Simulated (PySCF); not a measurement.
# How long does PBE0 take for C6H6FNO?

C6H6FNO (SMILES O=CNC1=CCC(F)=C1) has 15 atoms, and is taken here as neutral and with spin multiplicity 1. An NMR calculation at the PBE0/pcSseg-1 level (183 basis functions) needed 58 s in PySCF, on 1 thread of an Arm Neoverse N1. Every run below took under a minute.

Neighbour distances include: C–F 1.34 Å, C–O 1.20 Å, C–N 1.36 to 1.39 Å, C–C 1.34 to 1.49 Å. NMR calculations, run with PySCF 2.14.0 (with in-house routines). Settings: density fitting. Hardware for each run: 1 thread of an Arm Neoverse N1.
- HSE06 (6-31G, 93 functions; also field gradients and a triplet excitation): 44 s; mean C shielding 84.8 ppm, mean H shielding 27.49 ppm, HOMO–LUMO gap 4.67 eV
- PBE0 (pcSseg-1, 183 functions; also field gradients and fields on a grid): 58 s; mean C shielding 63.1 ppm, mean H shielding 26.16 ppm, HOMO–LUMO gap 5.39 eV
- WP04 (pcseg-1, 156 functions; continuum solvent, tetrahydrofuran): 25 s; mean C shielding 64.2 ppm, mean H shielding 26.44 ppm, HOMO–LUMO gap 4.40 eV

No ratio to HSE06/6-31G is drawn for PBE0/pcSseg-1 or WP04/pcseg-1, since the runs differ in settings.

Times are wall-clock times, each measured once on a host shared with other jobs, which makes it rough. The results hold for the settings shown, and need not be converged.
